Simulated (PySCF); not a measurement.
# How long does PBE0 take for C4H7FS?

C4H7FS has 13 atoms, and is taken here as neutral and with spin multiplicity 1. An NMR calculation at the PBE0/pcSseg-1 level (144 basis functions) took 26 s in PySCF, on 1 thread of an Arm Neoverse N1. Every run below took under a minute.

Neighbour distances: C–S 1.72 to 1.88 Å, C–F 1.40 Å, C–C 1.32 to 1.48 Å, C–H 1.02 to 1.29 Å. No bond of normal length joins C4H6FS and H, which come within 1.35 Å. TDDFT calculation with polarisability, computed with PySCF 2.14.0 (with in-house routines). Settings: def2-SVPD (186 functions); density fitting. ωB97X-D (5 singlets and 2 triplets) took 42 s on 1 thread of an Arm Neoverse N1. Result: lowest singlet excitation 5.11 eV, HOMO–LUMO gap 9.59 eV.

The geometry is the same as above. NMR calculation with field gradients, computed with PySCF 2.14.0 (with in-house routines). Settings: pcSseg-1 (144 functions); density fitting. PBE0 took 26 s on 1 thread of an Arm Neoverse N1. Result: mean C shielding 78.8 ppm, mean H shielding 25.75 ppm, HOMO–LUMO gap 6.13 eV.

Times are wall-clock times, each measured once on a host shared with other jobs, which makes it rough. Results belong to these settings; their convergence is not shown here.
